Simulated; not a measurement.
# Timings for CH4AlNS: PBE, CCSD(T) and more

CH4AlNS (SMILES C=[N][AlH][SH]) has 8 atoms, and is taken here as neutral and with spin multiplicity 1. A run at the CCSD(T)/def2-TZVPP level (202 basis functions) finished in 42 s, on 2 threads of an AMD EPYC 7B13 (Zen 3).

Neighbour distances include: Al–S 2.18 Å, Al–N 1.74 Å, C–N 1.24 Å, S–H 1.34 Å. Single points, run with an electronic-structure code. Each run used 2 threads of an AMD EPYC 7B13 (Zen 3).

| Method | Basis | Energy (hartree) | Correlation energy (hartree) | HOMO–LUMO gap (eV) | Dipole (D) | Wall time | Notes |
| --- | --- | --- | --- | --- | --- | --- | --- |
| BLYP-D4 | def2-TZVPP (202 functions) | −735.96691 | – | 3.25 | – | 1.9 s |  |
| revPBE-D4 | def2-TZVPP (202 functions) | −735.84575 | – | 3.27 | – | 1.9 s |  |
| B97M-V | def2-TZVPP (202 functions) | −735.81974 | – | 3.91 | – | 7.0 s |  |
| r²SCAN-D4 | def2-TZVPP (202 functions) | −735.87522 | – | 3.69 | 1.50 | 4.3 s | also forces |
| HSE06-D4 | def2-TZVPP (202 functions) | −735.59990 | – | 4.82 | – | 2.8 s |  |
| PBE0-D4 | def2-TZVPP (202 functions) | −735.61875 | – | 5.61 | – | 2.4 s |  |
| r²SCANh-D4 | def2-TZVPP (202 functions) | −735.86574 | – | 4.58 | – | 4.7 s |  |
| B2PLYP | def2-TZVPP (202 functions) | −735.66341 | – | – | – | 4.4 s | 12 frozen orbitals |
| MP2 | def2-QZVPP (374 functions) | −734.88066 | −0.65565 | – | – | 16 s | 12 frozen orbitals |
| RPA@PBE | def2-TZVPP (202 functions) | −735.18380 | −1.03019 | – | – | 4.4 s | 12 frozen orbitals |
| CCSD(T) | def2-TZVPP (202 functions) | −734.88081 | −0.67848 | – | – | 42 s | 12 frozen orbitals |

At the same numerical settings on the same kind of machine, B2PLYP/def2-TZVPP took about 2.3 times as long as BLYP-D4/def2-TZVPP, RPA@PBE/def2-TZVPP about 2.4 times and CCSD(T)/def2-TZVPP about 23 times. No ratio to BLYP-D4/def2-TZVPP is drawn for r²SCAN-D4/def2-TZVPP or MP2/def2-QZVPP, since the runs differ in settings.

Neighbour distances at the start include: Al–S 2.24 Å, Al–N 1.89 Å, C–N 1.25 Å, S–H 1.38 Å. Geometry optimisations, computed with an electronic-structure code.

| Method | Basis | Energy (hartree) | Dipole (D) | Wall time | Hardware | Notes |
| --- | --- | --- | --- | --- | --- | --- |
| PBE-D4 | def2-SVP (84 functions) | −735.22453 | 1.33 | 24 s | 2 threads, AMD EPYC 7B13 (Zen 3) |  |
| r²SCAN-D4 | STO-3G (32 functions) | −727.29003 | 1.08 | 90 s | 1 thread, Arm Neoverse V1 |  |
| PBE0 | def2-SVP (84 functions) | −735.28247 | 1.50 | 24 s | 2 threads, AMD EPYC 9R45 (Zen 5) | unrestricted |

No ratio to PBE-D4/def2-SVP is drawn for r²SCAN-D4/STO-3G or PBE0/def2-SVP, since the runs differ in hardware and settings.

The CCSD(T)/def2-TZVPP run was launched with `dft run in.yaml --threads 2 --pin off --events-out ev --progress --plain --max-ram 4352MiB`.

Each time is the wall time of a single run on a host shared with other jobs, which makes it rough. The program was a development build of December 2026, and later builds may differ in speed. Unless noted, its times include a search for a lower state from other starts. Results belong to these settings; their convergence is not shown here.
